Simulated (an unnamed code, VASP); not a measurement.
# The cost of calculations on H8Cl8

The system is a disordered cell of composition H8Cl8. A relaxation of the atoms at the r²SCAN level (16 atoms, 1×1×1 k mesh) needed 8.0 min in the unnamed code, on 1 thread of an Arm Neoverse V1.

Starting cell: 16 atoms, edges of 7.417 Å, angles of 90°, 25.50 Å³ per atom. Relaxation of the atoms, run with the unnamed code. Settings: plane waves to 500 eV with PAW; a 1×1×1 k mesh; no spin polarisation. r²SCAN took 8.0 min on 1 thread of an Arm Neoverse V1. Result: gap 6.30 eV.

Cell: 16 atoms, edges of 7.417 Å, angles of 90°, 25.50 Å³ per atom. Its atoms' positions may differ from those above. Single point with forces and stress, run with VASP 6.6.1. Settings: plane waves to 520 eV with PAW (Cl, H); a 1×1×1 k mesh; no spin polarisation; PBEsol. Result: pressure −0.1 GPa, largest force 0.243 eV/Å.

A busy host probably lengthened the run of PBEsol.

The r²SCAN run was launched with `dft run input.yaml --threads 1 --pin off --max-ram 3072MiB --backend cpu --events-out ev --progress --plain --runs-dir out`.

Each time is the wall time of a single run on a host shared with other jobs, which makes it rough. The times of the unnamed code are those of a development build of December 2026. Gaps lie between the cell's highest filled and lowest empty level on the k mesh. The 1×1×1 mesh is coarse, and a denser one would cost more. Results belong to these settings; their convergence is not shown here.
